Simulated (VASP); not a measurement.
The cost of calculations on NaGe4P3O12

The system is a periodic cell of composition NaGe4P3O12. A run at the r²SCAN level (40 atoms, 3×3×3 k mesh) finished in 8.2 min in VASP, on one NVIDIA H100 GPU and 4 MPI ranks on an AMD EPYC 7R13 (Zen 3). Every run below took under ten minutes.

Cell: 40 atoms, space group R3c, edges of 9.517 Å, angles of 59°, 14.90 Å³ per atom. Single points with forces, stress and field gradients, computed with VASP 6.6.1. Settings: a 3×3×3 k mesh; no spin polarisation.

Method  Basis                            Gap (eV)  Pressure (GPa)  Largest force (eV/Å)  Wall time  Hardware
PBEsol  PAW (Ge_d, Na_pv, O, P), 520 eV  4.30      −1.1            0.343                 8.2 min    4 MPI ranks, Intel Xeon Platinum 8488C (Sapphire Rapids)
r²SCAN  PAW (Ge_d, Na_pv, O, P), 580 eV  4.80      −3.4            0.619                 8.2 min    1 × NVIDIA H100 + 4 MPI ranks, AMD EPYC 7R13 (Zen 3)

No ratio is drawn from the two times, since the runs differ in hardware and settings. The time of r²SCAN includes a first step with PBE, which took 2.9 min. A busy host probably lengthened the run of r²SCAN.

Each step of the r²SCAN run was launched with:
    mpirun -np 4 vasp_std > vasp.out

Times are wall-clock times, each measured once on a host shared with other jobs, which makes it rough. Other jobs may have used the GPU too. Gaps are read on the k mesh, which can miss the band edges. Results belong to these settings; their convergence is not shown here.
